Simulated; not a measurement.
# CH6BNaOSi: results and run times by method

CH6BNaOSi has 11 atoms, and is taken here as neutral and with spin multiplicity 1. A run at the r²SCAN-D4/def2-SVP level (105 basis functions) needed 2.3 s, on 2 threads of an Arm Neoverse V1. Every run below took under ten seconds.

Neighbour distances include: Na–Si 2.87 Å, Si–O 1.56 Å, Si–C 1.97 Å, Na–O 1.88 Å. Single points, computed with an electronic-structure code. Hardware for each run: 2 threads of an Arm Neoverse V1.

| Method | Basis | Energy (hartree) | Wall time | Notes |
| --- | --- | --- | --- | --- |
| r²SCAN-D4 | def2-SVP (105 functions) | −593.22220 | 2.3 s | no search from other starts |
| HF | STO-3G (39 functions) | −584.57373 | 0.18 s |  |

No cost ratio is given, since the runs differ in settings.

The r²SCAN-D4/def2-SVP run was launched with `dft run input.yaml --threads 2 --pin off --max-ram 4350MiB --events-out events.jsonl --progress --plain --runs-dir runs`.

Each time is the wall time of a single run on a shared host, where other jobs can slow it. The times of the program are those of a development build of December 2026. Unless noted, its times include a search for a lower state from other starts. Results belong to these settings; their convergence is not shown here.
